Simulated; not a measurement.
# What r²SCAN and CCSD(T) cost for C5H6N2Si

C5H6N2Si (SMILES C#Cc1cn([SiH3])cn1) has 14 atoms, and is taken here as neutral and with spin multiplicity 1. A run at the CCSD(T)/def2-SVP level (146 basis functions) took 1.7 min, on 2 threads of an Intel Xeon at 2.5 GHz (Skylake/Cascade Lake). Every run below took under five minutes.

Neighbour distances include: Si–N 1.78 Å, C–N 1.30 to 1.38 Å, C–C 1.21 to 1.42 Å, Si–H 1.49 Å. Single points, run with an electronic-structure code. Each one ran with 2 threads of an Intel Xeon at 2.5 GHz (Skylake/Cascade Lake).

| Method | Basis | Energy (hartree) | Correlation energy (hartree) | Wall time | Notes |
| --- | --- | --- | --- | --- | --- |
| MP2 | def2-TZVPP (343 functions) | −592.02122 | −1.29092 | 66 s | 12 frozen orbitals |
| CCSD(T) | def2-SVP (146 functions) | −591.43950 | −1.15097 | 1.7 min | 12 frozen orbitals |

No ratio is drawn from the two times, since the runs differ in settings.

Another geometry was used too. Neighbour distances include: Si–N 1.75 Å, C–N 1.29 to 1.37 Å, C–C 1.20 to 1.41 Å, Si–H 1.46 Å. Single point, run with an electronic-structure code. Settings: def2-SVP (146 functions); no search from other starts. r²SCAN-D4 took 6.9 s on 2 threads of an Intel Xeon at 2.5 GHz (Skylake/Cascade Lake). Result: energy −592.55723 hartree, HOMO–LUMO gap 4.65 eV.

The CCSD(T)/def2-SVP run was launched with `dft run input.yaml --threads 2 --pin off --max-ram 5220MiB --events-out events.jsonl --progress --plain --runs-dir runs`.

Each time is the wall time of a single run on a host shared with other jobs, which makes it rough. The times of the program are those of a development build of December 2026. Unless noted, its times include a search for a lower state from other starts. The results hold for the settings shown, and need not be converged.
